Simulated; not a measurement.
# CH2FGaO: results and run times by method

CH2FGaO has 6 atoms, and is taken here with a charge of −1 and with spin multiplicity 2. A run at the B3LYP5/aug-pcseg-2 level (243 basis functions) needed 84 s, on 2 threads of an Arm Neoverse V2. Every run below took under five minutes.

Neighbour distances: Ga–F 1.82 Å, C–O 1.21 Å, C–H 1.10 Å. No bond of normal length joins GaF and CH2O, which come within 2.18 Å. Single point, computed with an electronic-structure code. Settings: aug-pcseg-2 (243 functions); restricted open-shell. B3LYP5 took 84 s on 2 threads of an Arm Neoverse V2. Result: energy −2139.24774 hartree.

Another geometry was used too. Neighbour distances: Ga–F 1.91 Å, C–O 1.23 Å, C–H 0.96 to 1.33 Å. No bond of normal length joins GaF and CH2O, which come within 2.25 Å. The geometry need not be a minimum. Single point with forces, run with an electronic-structure code. Settings: x2c-TZVPPall (169 functions); unrestricted. SVWN5 took 2.7 s on 2 threads of an Arm Neoverse V2. Result: energy −2153.83546 hartree.

The B3LYP5/aug-pcseg-2 run was launched with `dft run in.yaml --threads 2 --pin off --events-out ev --progress --plain --max-ram 4352MiB`.

Times are wall-clock times, each measured once on a host shared with other jobs, which makes it rough. The program was a development build of December 2026, and later builds may differ in speed. Unless noted, its times include a search for a lower state from other starts. Results belong to these settings; their convergence is not shown here.
